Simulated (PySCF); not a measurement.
What HF and CCSD(T) cost for BSiH3

BSiH3 has 5 atoms, and is taken here with a charge of −1 and with spin multiplicity 2. A run at the CCSD(T)/ma-def2-TZVP level (94 basis functions) needed 63 s in PySCF, on 1 thread of an Arm Neoverse V1.

Neighbour distances: B–Si 1.94 Å, Si–H 1.50 Å, B–H 1.21 Å. Single points, run with PySCF 2.14.0 (with in-house routines). Settings: ma-def2-TZVP (94 functions); unrestricted. Each one ran with 1 thread of an Arm Neoverse V1.

Method            Energy (hartree)  Correlation energy (hartree)  Wall time  Notes
HF                −315.29692        –                             0.66 s     density fitting
CAM-B3LYP-D3(BJ)  −316.07829        –                             2.8 s      density fitting
MP2               −315.50946        −0.21254                      2.3 s      6 frozen orbitals
CCSD(T)           −315.56311        −0.26619                      63 s       6 frozen orbitals

No ratio to HF is drawn for CAM-B3LYP-D3(BJ), MP2 or CCSD(T), because of different settings or a very short run. ⟨S²⟩ of the unrestricted determinant reaches 1.09, against 0.75 for a pure spin state. MP2 gives 80 % of the correlation energy of CCSD(T). The T1 diagnostic reaches 0.081, so coupled cluster is less dependable here than usual.

Times are wall-clock times, each measured once on a host shared with other jobs, which makes it rough. The results hold for the settings shown, and need not be converged.
